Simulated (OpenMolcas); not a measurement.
# Timings for PO2: PBE, B3LYP and more

PO2 (SMILES [O]P=O) has 3 atoms, and is taken here as neutral and with spin multiplicity 4, which need not be its ground state. A run at the B3LYP/STO-3G level (19 basis functions) took 6.3 s in OpenMolcas, on 1 thread of an Arm Neoverse V1. Every run below took under ten seconds.

Neighbour distances: P–O 1.46 Å. Single points, computed with OpenMolcas 26.06. Settings: STO-3G (19 functions); unrestricted. Each run used 1 thread of an Arm Neoverse V1.

| Method | Energy (hartree) | Dipole (D) | Wall time |
| --- | --- | --- | --- |
| PBE | −485.27141 | 0.29 | 7.2 s |
| SVWN5 | −483.21690 | 0.27 | 4.8 s |
| r²SCAN | −485.53341 | 0.36 | 9.0 s |
| HF | −484.40438 | 0.22 | 2.6 s |
| B3LYP | −485.57738 | 0.37 | 6.3 s |
| M06-2X | −485.58448 | 0.44 | 7.8 s |
| PBE0 | −485.33184 | 0.37 | 6.0 s |

On like hardware and at like settings, r²SCAN took about 1.2 times as long as PBE, and PBE0 about 0.83 times. A ratio under one can come from fewer iterations or a quieter host.

The B3LYP run was launched with `pymolcas run.inp > run.log`.

Each time is the wall time of a single run on a host shared with other jobs, which makes it rough. Results belong to these settings; their convergence is not shown here.
